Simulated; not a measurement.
# Cs3H4 at 4 levels of theory: results, times and hardware

Cs3H4 has 7 atoms, and is taken here with a charge of +1 and with spin multiplicity 1. A run at the CCSD(T)/def2-TZVPP level (164 basis functions) finished in 25 s, on 4 threads of an AMD EPYC 7B13 (Zen 3), building on an earlier run. Every run below took under a minute.

Neighbour distances: Cs–Cs 4.09 to 4.42 Å, Cs–H 2.82 to 3.36 Å, H–H 0.75 Å. Single points, run with an electronic-structure code. Settings: core potential. Each run used 4 threads of an AMD EPYC 7B13 (Zen 3).
- PBE-D4 (def2-TZVP, 111 functions; no search from other starts; started from an earlier run): 1.3 s; energy −62.69372 hartree, HOMO–LUMO gap 2.51 eV
- r²SCAN-D4 (def2-TZVP, 111 functions; no search from other starts; started from an earlier run): 2.9 s; energy −62.71392 hartree, HOMO–LUMO gap 3.28 eV
- PBE0-D4 (def2-TZVP, 111 functions): 1.5 s; energy −62.67903 hartree, HOMO–LUMO gap 4.05 eV
- CCSD(T) (def2-TZVPP, 164 functions; no frozen orbitals; no search from other starts; started from an earlier run): 25 s; energy −62.29789 hartree, correlation energy −0.57214 hartree

No ratio to PBE-D4/def2-TZVP is drawn for r²SCAN-D4/def2-TZVP, PBE0-D4/def2-TZVP or CCSD(T)/def2-TZVPP, because of different settings or a start from an earlier run.

The CCSD(T)/def2-TZVPP run was launched with `dft run in.yaml --threads 4 --pin off --events-out ev --progress --plain --max-ram 3916MiB`.

Times are wall-clock times, each measured once on a host shared with other jobs, which makes it rough. The times of the program are those of a development build of December 2026. Unless noted, its times include a search for a lower state from other starts. Results belong to these settings; their convergence is not shown here.
